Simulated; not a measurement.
# Timings for Cs9: PBE, RPA@PBE and more

Cs9 has 9 atoms, and is taken here with a charge of −1 and with spin multiplicity 1. A run at the RPA@PBE/def2-TZVPD level (288 basis functions) needed 37 s, on 4 threads of an Arm Neoverse V2, building on an earlier run. Every run below took under five minutes.

Neighbour distances: Cs–Cs 5.10 to 5.84 Å. Single points, run with an electronic-structure code. Settings: def2-TZVPD (288 functions); no search from other starts; core potential; started from an earlier run. Each run used 4 threads of an Arm Neoverse V2.

| Method | Energy (hartree) | Correlation energy (hartree) | HOMO–LUMO gap (eV) | Wall time | Notes |
| --- | --- | --- | --- | --- | --- |
| BLYP | −181.09999 | – | 0.38 | 19 s |  |
| PBE | −181.49071 | – | 0.38 | 19 s | also forces |
| r²SCAN | −181.47318 | – | 0.42 | 37 s |  |
| HF | −178.70325 | – | 2.36 | 8.0 s |  |
| PBE0 | −181.41087 | – | 0.91 | 27 s |  |
| ωB97X-V | −181.26220 | – | 2.51 | 88 s |  |
| MP2 | −179.78714 | −1.08383 | – | 17 s | no frozen orbitals |
| RPA@PBE | −180.34295 | −1.67820 | – | 37 s | no frozen orbitals |

No ratio to PBE is drawn for the higher levels, since the runs differ in settings.

The RPA@PBE run was launched with `dft run in.yaml --threads 4 --pin off --events-out ev --progress --plain --max-ram 4787MiB`.

Each time is the wall time of a single run on a shared host, where other jobs can slow it. The times of the program are those of a development build of December 2026. The results hold for the settings shown, and need not be converged.
